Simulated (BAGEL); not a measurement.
# The cost of calculations on C2H4NO

C2H4NO (SMILES N=CC[O-]) has 8 atoms, and is taken here with a charge of −1 and with spin multiplicity 1. A run at the B3LYP/def2-SVPD level (115 basis functions) finished in 15 s in BAGEL, on 1 thread of an Intel Xeon Platinum 8259CL (Cascade Lake). Every run below took under a minute.

Neighbour distances include: C–O 1.34 Å, C–N 1.28 Å, C–C 1.48 Å, N–H 1.03 Å. Single points, run with BAGEL 1.2.2. Settings: def2-SVPD (115 functions); density fitting with qzvpp-jkfit. Each one ran with 1 thread of an Intel Xeon Platinum 8259CL (Cascade Lake).

| Method | Energy (hartree) | HOMO–LUMO gap (eV) | Wall time |
| --- | --- | --- | --- |
| HF | −207.15296 | 10.58 | 2.5 s |
| B3LYP | −208.42264 | 4.76 | 15 s |
| PBE0 | −208.17822 | 5.26 | 15 s |

No ratio to HF is drawn for B3LYP or PBE0, because of a very short run. The highest filled level lies above zero in at least one run, where the extra charge is then held only by the finite basis.

The B3LYP run was launched with `BAGEL_NUM_THREADS=1 BAGEL calc.json > calc.out`.

Times are wall-clock times, each measured once on a host shared with other jobs, which makes it rough. Results belong to these settings; their convergence is not shown here.
